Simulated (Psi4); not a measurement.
# AlNH5F at 4 levels of theory: results, times and hardware

AlNH5F has 8 atoms, and is taken here with a charge of −1 and with spin multiplicity 2. A run at the MP2/6-311+G** level (104 basis functions) needed 8.7 s in Psi4, on 1 thread of an Intel Xeon Platinum 8559C (Emerald Rapids). Every run below took under ten minutes.

Neighbour distances: Al–F 1.66 Å, Al–N 2.08 Å, Al–H 1.54 Å, N–H 1.01 to 1.02 Å. Single points, computed with Psi4 1.11. Settings: 6-311+G** (104 functions); unrestricted.

| Method | Energy (hartree) | Correlation energy (hartree) | Wall time | Hardware | Notes |
| --- | --- | --- | --- | --- | --- |
| HF | −398.83653 | – | 4.5 s | 1 thread, Intel Xeon Platinum 8559C (Emerald Rapids) |  |
| ωB97M-V | −400.08643 | – | 5.0 min | 1 thread, Intel Xeon Platinum 8223CL (Skylake/Cascade Lake) |  |
| B2PLYP | −399.92267 | – | 40 s | 1 thread, Intel Xeon Platinum 8223CL (Skylake/Cascade Lake) | 7 frozen orbitals; density fitting for correlation |
| MP2 | −399.33248 | −0.49595 | 8.7 s | 1 thread, Intel Xeon Platinum 8559C (Emerald Rapids) | 7 frozen orbitals |

No ratio to HF is drawn for ωB97M-V, B2PLYP or MP2, since the runs differ in hardware or settings. The highest filled level lies above zero in at least one run, where the extra charge is then held only by the finite basis.

The MP2 run was launched with `python alfh5n.py`.

Each time is the wall time of a single run on a host shared with other jobs, which makes it rough. Results belong to these settings; their convergence is not shown here.
